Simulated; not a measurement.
# Timings for C2H3Mg: r²SCAN, CCSD(T) and more

C2H3Mg (SMILES C=[C+][MgH]) has 6 atoms, and is taken here with a charge of +1 and with spin multiplicity 1. A run at the CCSD(T)/def2-TZVPP level (136 basis functions) needed 24 s, on 1 thread of an Arm Neoverse V1. Every run below took under a minute.

Neighbour distances: Mg–C 2.25 Å, C–C 1.25 Å, Mg–H 1.56 Å, C–H 1.09 Å. Single points, computed with an electronic-structure code. Hardware for each run: 1 thread of an Arm Neoverse V1.

| Method | Basis | Energy (hartree) | Wall time | Notes |
| --- | --- | --- | --- | --- |
| r²SCAN-D4 | def2-SVP (61 functions) | −277.49074 | 1.6 s | no search from other starts |
| HF | STO-3G (22 functions) | −273.39821 | 0.10 s |  |

No ratio is drawn from the two times, since the runs differ in settings.

Another geometry was used too. Neighbour distances: Mg–C 2.23 Å, C–C 1.28 Å, Mg–H 1.66 Å, C–H 1.11 Å. Single point, run with an electronic-structure code. Settings: def2-TZVPP (136 functions). CCSD(T) (3 frozen orbitals) took 24 s on 1 thread of an Arm Neoverse V1. Result: energy −277.30450 hartree, correlation energy −0.52713 hartree.

The CCSD(T)/def2-TZVPP run was launched with `dft run input.yaml --threads 1 --pin off --max-ram 2610MiB --events-out events.jsonl --progress --plain --runs-dir runs`.

Each time is the wall time of a single run on a shared host, where other jobs can slow it. The program was a development build of December 2026, and later builds may differ in speed. Unless noted, its times include a search for a lower state from other starts. The results hold for the settings shown, and need not be converged.
